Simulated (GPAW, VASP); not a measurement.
# Timings for Sr2Fe: LDA and r²SCAN

The system is a crystal of composition Sr2Fe. A relaxation of cell and atoms at the r²SCAN level (3 atoms, 7×7×7 k mesh) took 30 min in VASP, with 1 MPI rank on an Intel Xeon Platinum 8488C (Sapphire Rapids).

Cell: 3 atoms, space group Fm-3m, edges of 4.669 Å, angles of 60°, 23.99 Å³ per atom. Single point with stress, run with GPAW 26.7.0. Settings: plane waves to 500 eV with PAW; a 6×6×6 k mesh; spin-polarised; LDA. Result: no gap, net moment 1.64 μB.

The starting cell is the same as above. Relaxation of cell and atoms, run with VASP 6.6.1. Further output: populations. Settings: plane waves to 600 eV with PAW (Fe, Sr_sv); a 7×7×7 k mesh; spin-polarised. r²SCAN took 30 min with 1 MPI rank on an Intel Xeon Platinum 8488C (Sapphire Rapids). Result: relaxed volume 40.02 Å³/atom, no gap, net moment 2.64 μB.

The r²SCAN run was launched with `mpirun -np 1 vasp_std > vasp.out`.

Each time is the wall time of a single run on a shared host, where other jobs can slow it. Results belong to these settings; their convergence is not shown here.
